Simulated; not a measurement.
# Timings for CH4OSn: MP2 and CCSD(T)

CH4OSn (SMILES C[O+]=[SnH]) has 7 atoms, and is taken here with a charge of +1 and with spin multiplicity 2. A run at the CCSD(T)/def2-SVP level (74 basis functions) needed 24 s, on 1 thread of an Arm Neoverse V2.

Neighbour distances: Sn–O 1.96 Å, C–O 1.41 Å, Sn–H 1.78 Å, C–H 1.10 to 1.11 Å. Single points, computed with an electronic-structure code. Settings: unrestricted; core potential. Each one ran with 1 thread of an Arm Neoverse V2.

| Method | Basis | Energy (hartree) | Correlation energy (hartree) | Wall time | Notes |
| --- | --- | --- | --- | --- | --- |
| MP2 | def2-TZVPP (168 functions) | −328.85425 | −0.69767 | 34 s | 6 frozen orbitals |
| CCSD(T) | def2-SVP (74 functions) | −328.46728 | −0.45749 | 24 s | 6 frozen orbitals |

No cost ratio is given, since the runs differ in settings.

The CCSD(T)/def2-SVP run was launched with `dft run input.yaml --threads 1 --pin off --max-ram 2610MiB --events-out events.jsonl --progress --plain --runs-dir runs`.

Each time is the wall time of a single run on a host shared with other jobs, which makes it rough. The times of the program are those of a development build of December 2026. Unless noted, its times include a search for a lower state from other starts. The results hold for the settings shown, and need not be converged.
